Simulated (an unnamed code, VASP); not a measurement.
# Na32F32: results and run times by method

The system is a supercell of composition Na32F32. A run at the HSE06 level (64 atoms, 1×1×1 shifted k mesh) needed 3.6 min in the unnamed code, on 7 threads of an Arm Neoverse V2.

Cell: 64 atoms, edges of 9.260 Å, angles of 90°, 12.41 Å³ per atom. Single point with forces, populations and analysis of states, run with the unnamed code. Settings: plane waves to 420 eV with PAW; a 1×1×1 shifted k mesh; no spin polarisation; symmetry off. HSE06 took 3.6 min on 7 threads of an Arm Neoverse V2. Result: gap 9.09 eV, largest force 0.006 eV/Å.

Cell: 64 atoms, edges of 9.260 Å, angles of 90°, 12.41 Å³ per atom. Its atoms' positions may differ from those above. Single point with forces, stress and fields on a grid, computed with VASP 6.6.1. Settings: plane waves to 520 eV with PAW (F, Na_pv); a 1×1×1 shifted k mesh; no spin polarisation; symmetry off; PBEsol. Result: gap 6.40 eV, pressure 1.7 GPa, largest force 0.035 eV/Å.

The HSE06 run was launched with `dft run in.yaml --threads 7 --pin off --max-ram 13300MiB --runs-dir r --events-out ev --progress --plain`.

Each time is the wall time of a single run on a host shared with other jobs, which makes it rough. The times of the unnamed code are those of a development build of December 2026. Gaps lie between the cell's highest filled and lowest empty level on the k mesh. The results hold for the settings shown, and need not be converged.
